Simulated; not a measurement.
# Timings for C5H7N3O: HF and r²SCAN

C5H7N3O (SMILES c1nc(C2CCO2)n[nH]1) has 16 atoms, and is taken here as neutral and with spin multiplicity 1. A run at the r²SCAN-D4/def2-SVP level (161 basis functions) needed 2.5 s, on 4 threads of an Arm Neoverse V2.

Neighbour distances include: C–O 1.43 to 1.44 Å, N–N 1.34 Å, C–N 1.31 to 1.36 Å, C–C 1.49 to 1.54 Å. Single points, run with an electronic-structure code. Each one ran with 4 threads of an Arm Neoverse V2.

| Method | Basis | Energy (hartree) | Wall time | Notes |
| --- | --- | --- | --- | --- |
| r²SCAN-D4 | def2-SVP (161 functions) | −433.61177 | 2.5 s | no search from other starts |
| HF | STO-3G (52 functions) | −426.12976 | 0.22 s |  |

No cost ratio is given, since the runs differ in settings.

The r²SCAN-D4/def2-SVP run was launched with `dft run input.yaml --threads 4 --pin off --max-ram 7830MiB --events-out events.jsonl --progress --plain --runs-dir runs`.

Each time is the wall time of a single run on a shared host, where other jobs can slow it. The program was a development build of December 2026, and later builds may differ in speed. Unless noted, its times include a search for a lower state from other starts. Results belong to these settings; their convergence is not shown here.
